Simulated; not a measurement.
The cost of calculations on CH7BGeOSi

CH7BGeOSi (SMILES [BH2-]1[O+]=C[SiH2][GeH2]1) has 12 atoms, and is taken here as neutral and with spin multiplicity 1. A run at the CCSD(T)/def2-SVP level (127 basis functions) needed 18 s, on 2 threads of an Intel Xeon Platinum 8375C (Ice Lake).

Neighbour distances include: Ge–Si 2.40 Å, B–Ge 2.12 Å, Si–C 1.93 Å, C–O 1.26 Å. Single points, run with an electronic-structure code. Hardware for each run: 2 threads of an Intel Xeon Platinum 8375C (Ice Lake).

Method   Basis                       Energy (hartree)  Correlation energy (hartree)  Wall time  Notes
MP2      def2-TZVPP (281 functions)  −2506.69545       −0.88948                      9.3 s      17 frozen orbitals
CCSD(T)  def2-SVP (127 functions)    −2506.09545       −0.81871                      18 s       17 frozen orbitals

No cost ratio is given, since the runs differ in settings.

Another geometry was used too. Neighbour distances include: Ge–Si 2.39 Å, B–Ge 2.16 Å, Si–C 1.87 Å, C–O 1.27 Å. Single point, run with an electronic-structure code. Settings: def2-SVP (127 functions); no search from other starts. r²SCAN-D4 took 2.6 s on 2 threads of an Intel Xeon Platinum 8375C (Ice Lake). Result: energy −2508.27441 hartree, HOMO–LUMO gap 2.36 eV.

The CCSD(T)/def2-SVP run was launched with:
    dft run input.yaml --threads 2 --pin off --max-ram 5220MiB --events-out events.jsonl --progress --plain --runs-dir runs

Each time is the wall time of a single run on a host shared with other jobs, which makes it rough. The program was a development build of December 2026, and later builds may differ in speed. Unless noted, its times include a search for a lower state from other starts. Results belong to these settings; their convergence is not shown here.
